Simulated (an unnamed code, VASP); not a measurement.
# How long does r²SCAN take for MnCu19?

The system is a slab of composition MnCu19. A relaxation of the atoms at the r²SCAN+rVV10 level (20 atoms, 6×6×1 k mesh) needed 51 s in the unnamed code, on one NVIDIA H100 GPU and 2 threads of an AMD EPYC 7R13 (Zen 3).

Starting cell: 20 atoms, edges of 5.040, 5.040 and 20.230 Å, angles of 90°, 90° and 120°. Relaxation of the atoms, computed with the unnamed code. Further output: populations. Settings: plane waves to 500 eV with PAW (an earlier set); a 6×6×1 k mesh; spin-polarised. r²SCAN+rVV10 took 51 s on one NVIDIA H100 GPU and 2 threads of an AMD EPYC 7R13 (Zen 3). Result: no gap, net moment 4.46 μB.

Another structure of this composition: 20 atoms, edges of 5.132, 5.132 and 20.381 Å, angles of 90°, 90° and 120°. Single point with forces, stress and populations, run with VASP 6.6.1. Settings: plane waves to 520 eV with PAW (Cu, Mn_pv); a 6×6×1 k mesh; spin-polarised; PBE. Result: no gap, largest force 0.025 eV/Å, net moment 3.67 μB.

Times are wall-clock times, each measured once on a host shared with other jobs, which makes it rough. Other jobs may have used the GPU too. The unnamed code was a development build of December 2026, and later builds may differ in speed. With spin, its times can include a search for a lower state. Some runs may not have reached the lowest state. Results belong to these settings; their convergence is not shown here.
